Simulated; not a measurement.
# The cost of calculations on HI

The system is a periodic cell of composition HI. A relaxation of cell and atoms at the r²SCAN level (16 atoms, 4×4×4 k mesh) finished in 8.3 min, on 4 threads of an Arm Neoverse V1.

Starting cell: 16 atoms, edges of 8.435, 8.451 and 9.156 Å, angles of 117.2°, 117.3° and 90.3°, 31.01 Å³ per atom. Relaxations of cell and atoms, run with an electronic-structure code. Settings: a 4×4×4 k mesh; no spin polarisation.
- PBE (plane waves to 420 eV with PAW): 46 min on 1 thread of an Arm Neoverse V1; relaxed volume 37.47 Å³/atom, gap 4.12 eV
- r²SCAN (plane waves to 500 eV with PAW): 8.3 min on 4 threads of an Arm Neoverse V1; relaxed volume 31.09 Å³/atom, gap 3.99 eV

No cost ratio is given, since the runs differ in hardware and settings.

The r²SCAN run was launched with `dft run input.yaml --threads 4 --pin off --max-ram 8192MiB --backend cpu --events-out ev --progress --plain --runs-dir out`.

Times are wall-clock times, each measured once on a shared host, where other jobs can slow it. The times of the program are those of a development build of December 2026. Gaps are read on the k mesh, which can miss the band edges. The results hold for the settings shown, and need not be converged.
